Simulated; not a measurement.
# Timings for CH7FSn: PBE and r²SCAN

CH7FSn has 10 atoms, and is taken here as neutral and with spin multiplicity 1. A geometry optimisation at the r²SCAN-D4/def2-SVP level (89 basis functions) took 6.5 s, on 2 threads of an Intel Xeon 6975P-C (Granite Rapids).

Neighbour distances at the start: Sn–F 1.91 Å, Sn–H 1.71 Å, C–H 1.10 Å. No bond of normal length joins SnH3F and CH4, which come within 2.12 Å. Geometry optimisation, computed with an electronic-structure code. Settings: def2-SVP (89 functions); core potential. r²SCAN-D4 took 6.5 s on 2 threads of an Intel Xeon 6975P-C (Granite Rapids). Result: energy −356.34373 hartree, dipole 2.62 D.

Neighbour distances at the start: Sn–F 1.92 Å, Sn–H 1.72 to 1.74 Å, C–H 1.11 Å. No bond of normal length joins SnH3F and CH4, which come within 2.12 Å. Geometry optimisation, run with an electronic-structure code. Settings: def2-SVP (89 functions); core potential. PBE took 20 s on 2 threads of an Arm Neoverse V1. Result: energy −356.16291 hartree, dipole 2.83 D.

The r²SCAN-D4 run was launched with `dft run input.yaml --threads 2 --pin off --max-ram 3072MiB --backend cpu --events-out ev --progress --plain --runs-dir out`.

Times are wall-clock times, each measured once on a shared host, where other jobs can slow it. The program was a development build of December 2026, and later builds may differ in speed. Unless noted, its times include a search for a lower state from other starts. Results belong to these settings; their convergence is not shown here.
